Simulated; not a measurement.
# The cost of calculations on C3NBr

The system is a crystal of composition C3NBr. A run at the r²SCAN level (10 atoms, 6×6×6 k mesh) finished in 28 s, on 1 thread of an Arm Neoverse V1.

Cell: 10 atoms, space group R-3c, edges of 6.210 Å, angles of 60.1°, 16.97 Å³ per atom. Single points with forces and stress, run with an electronic-structure code. Settings: a 6×6×6 k mesh; no spin polarisation. Each one ran with 1 thread of an Arm Neoverse V1.

| Method | Basis | Gap (eV) | Pressure (GPa) | Largest force (eV/Å) | Wall time |
| --- | --- | --- | --- | --- | --- |
| PBE | PAW, 420 eV | none | −17.4 | 0.271 | 9.3 s |
| r²SCAN | PAW, 500 eV | none | −18.6 | 0.269 | 28 s |

No cost ratio is given, since the runs differ in settings.

The starting cell is the same as above. Relaxation of cell and atoms, computed with an electronic-structure code. Further output: populations. Settings: plane waves to 500 eV with PAW; a 3×3×3 k mesh; spin-polarised. r²SCAN took 11 min on 1 thread of an Arm Neoverse V1. Result: relaxed volume 10.55 Å³/atom, no gap, net moment 0.86 μB.

The r²SCAN (single point) run was launched with `dft run input.yaml --threads 1 --pin off --max-ram 3072MiB --backend cpu --events-out ev --progress --plain --runs-dir out`.

Times are wall-clock times, each measured once on a host shared with other jobs, which makes it rough. The times of the program are those of a development build of December 2026. Some runs may not have reached the lowest state. The results hold for the settings shown, and need not be converged.
